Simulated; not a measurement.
# C3H11GaN2: results and run times by method

C3H11GaN2 has 17 atoms, and is taken here with a charge of +1 and with spin multiplicity 2. A run at the CCSD(T)/def2-TZVPP level (357 basis functions) needed 1.8 min, on one NVIDIA H100 GPU and 2 threads of an AMD EPYC 7R13 (Zen 3). Every run below took under five minutes.

Neighbour distances include: Ga–N 2.16 Å, Ga–C 2.02 Å, C–N 1.45 to 1.51 Å, C–C 1.52 to 1.53 Å. Single points, computed with an electronic-structure code. Settings: unrestricted. Each run used one NVIDIA H100 GPU and 2 threads of an AMD EPYC 7R13 (Zen 3).

| Method | Basis | Energy (hartree) | Correlation energy (hartree) | Wall time | Notes |
| --- | --- | --- | --- | --- | --- |
| PBE-D4 | def2-TZVPP (357 functions) | −2154.49044 | – | 6.5 s |  |
| r²SCAN-D4 | def2-TZVPP (357 functions) | −2154.92962 | – | 8.0 s |  |
| B3LYP-D4 | def2-TZVPP (357 functions) | −2155.14377 | – | 6.0 s |  |
| PBE0-D4 | def2-TZVPP (357 functions) | −2154.54944 | – | 4.7 s |  |
| ωB97M-V | def2-TZVPP (357 functions) | −2154.83993 | – | 8.0 s |  |
| B2PLYP | def2-TZVPP (357 functions) | −2154.48976 | – | 11 s | 14 frozen orbitals |
| MP2 | def2-QZVPP (704 functions) | −2153.45924 | −1.46391 | 24 s | 14 frozen orbitals |
| CCSD(T) | def2-TZVPP (357 functions) | −2153.20034 | −1.25658 | 1.8 min | 14 frozen orbitals |

No ratio to PBE-D4/def2-TZVPP is drawn for the higher levels, because of different settings or searches for a lower state.

The CCSD(T)/def2-TZVPP run was launched with `dft run in.yaml --threads 2 --pin off --events-out ev --progress --plain --max-ram 22528MiB --backend cuda --devices 0, --max-vram 18GiB`.

Each time is the wall time of a single run on a host shared with other jobs, which makes it rough. Other jobs may have used the GPU too. The times of the program are those of a development build of December 2026. Unless noted, its times include a search for a lower state from other starts. Results belong to these settings; their convergence is not shown here.
